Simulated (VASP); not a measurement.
# What PBE and r²SCAN cost for MgW

The system is a crystal of composition MgW. A run at the r²SCAN level (4 atoms, 10×10×10 k mesh) finished in 4.3 min in VASP, with 1 MPI rank on an Intel Xeon.

Cell: 4 atoms, space group Fd-3m, edges of 4.577 Å, angles of 60°, 16.95 Å³ per atom. Single points, computed with VASP 6.6.1. Settings: a 10×10×10 k mesh; no spin polarisation. Hardware for each run: 1 MPI rank on an Intel Xeon.

| Method | Basis | Gap (eV) | Pressure (GPa) | Wall time | Notes |
| --- | --- | --- | --- | --- | --- |
| PBE | PAW (Mg, W_sv), 600 eV | none | 0.0 | 86 s |  |
| r²SCAN | PAW (Mg, W_sv), 660 eV | none | −2.1 | 4.3 min | also fields on a grid |

No cost ratio is given, since the runs differ in settings. The time of r²SCAN includes a first step with PBE, which took 64 s.

Each step of the r²SCAN run was launched with `mpirun -np 1 vasp_std > vasp.out`.

Times are wall-clock times, each measured once on a shared host, where other jobs can slow it. Results belong to these settings; their convergence is not shown here.
